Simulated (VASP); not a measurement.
Timings for Na2Hf2Cd: PBE and r²SCAN

The system is a crystal of composition Na2Hf2Cd. A run at the r²SCAN level (5 atoms, 8×8×10 k mesh) finished in 38 min in VASP, with 1 MPI rank on an Intel Xeon.

Cell: 5 atoms, space group Cmmm, edges of 9.229, 9.229 and 3.024 Å, angles of 90°, 90° and 150.7°, 25.22 Å³ per atom. Single points with forces and stress, run with VASP 6.6.1. Settings: an 8×8×10 k mesh; no spin polarisation. Each one ran with 1 MPI rank on an Intel Xeon.

Method  Basis                           Gap (eV)  Pressure (GPa)  Largest force (eV/Å)  Wall time  Notes
PBE     PAW (Cd, Hf_pv, Na_pv), 500 eV  none      −0.1            0.044                 9.9 min
r²SCAN  PAW (Cd, Hf_pv, Na_pv), 550 eV  none      −1.0            0.109                 38 min     also fields on a grid

No ratio is drawn from the two times, since the runs differ in settings. The time of r²SCAN includes a first step with PBE, which took 9.9 min.

Each step of the r²SCAN run was launched with:
    mpirun -np 1 vasp_std > vasp.out

Times are wall-clock times, each measured once on a shared host, where other jobs can slow it. The results hold for the settings shown, and need not be converged.
